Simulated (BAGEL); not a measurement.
# The cost of calculations on C3H4FO

C3H4FO (SMILES CC([O-])=CF) has 9 atoms, and is taken here with a charge of −1 and with spin multiplicity 1. A run at the B3LYP/cc-pVDZ level (90 basis functions) finished in 11 s in BAGEL, on 1 thread of an Arm Neoverse V1. Every run below took under a minute.

Neighbour distances: C–F 1.41 Å, C–O 1.27 Å, C–C 1.35 to 1.54 Å, C–H 1.08 to 1.09 Å. Single points, computed with BAGEL 1.2.2. Settings: cc-pVDZ (90 functions); density fitting with qzvpp-jkfit. Hardware for each run: 1 thread of an Arm Neoverse V1.

| Method | Energy (hartree) | HOMO–LUMO gap (eV) | Wall time |
| --- | --- | --- | --- |
| HF | −290.19840 | 11.74 | 1.5 s |
| B3LYP | −291.78062 | 5.30 | 11 s |
| PBE0 | −291.46685 | 5.92 | 9.6 s |

No ratio to HF is drawn for B3LYP or PBE0, because of a very short run. The highest filled level lies above zero in at least one run, where the extra charge is then held only by the finite basis.

The B3LYP run was launched with `BAGEL_NUM_THREADS=1 BAGEL calc.json > calc.out`.

Times are wall-clock times, each measured once on a shared host, where other jobs can slow it. Results belong to these settings; their convergence is not shown here.
